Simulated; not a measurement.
# How long does r²SCAN take for Si5N3?

The system is a crystal of composition Si5N3. A run at the r²SCAN level (8 atoms, 8×8×8 k mesh) finished in 30 s, on 1 thread of an Intel Xeon Platinum 8259CL (Cascade Lake).

Cell: 8 atoms, space group P-43m, edges of 4.594 Å, angles of 90°, 12.12 Å³ per atom. Single points with forces and stress, computed with an electronic-structure code. Settings: an 8×8×8 k mesh; no spin polarisation. Hardware for each run: 1 thread of an Intel Xeon Platinum 8259CL (Cascade Lake).

| Method | Basis | Gap (eV) | Pressure (GPa) | Largest force (eV/Å) | Wall time | Notes |
| --- | --- | --- | --- | --- | --- | --- |
| PBE | PAW, 420 eV | none | 0.0 | 0.005 | 3.8 min | also bands on a path, DOS, Bader charges, populations and fields on a grid |
| r²SCAN | PAW, 500 eV | none | −4.1 | 0.122 | 30 s |  |

No cost ratio is given, since the runs differ in settings.

The r²SCAN run was launched with `dft run input.yaml --threads 1 --pin off --max-ram 2560MiB --backend cpu --events-out ev --progress --plain --runs-dir out`.

Times are wall-clock times, each measured once on a shared host, where other jobs can slow it. The times of the program are those of a development build of December 2026. The results hold for the settings shown, and need not be converged.
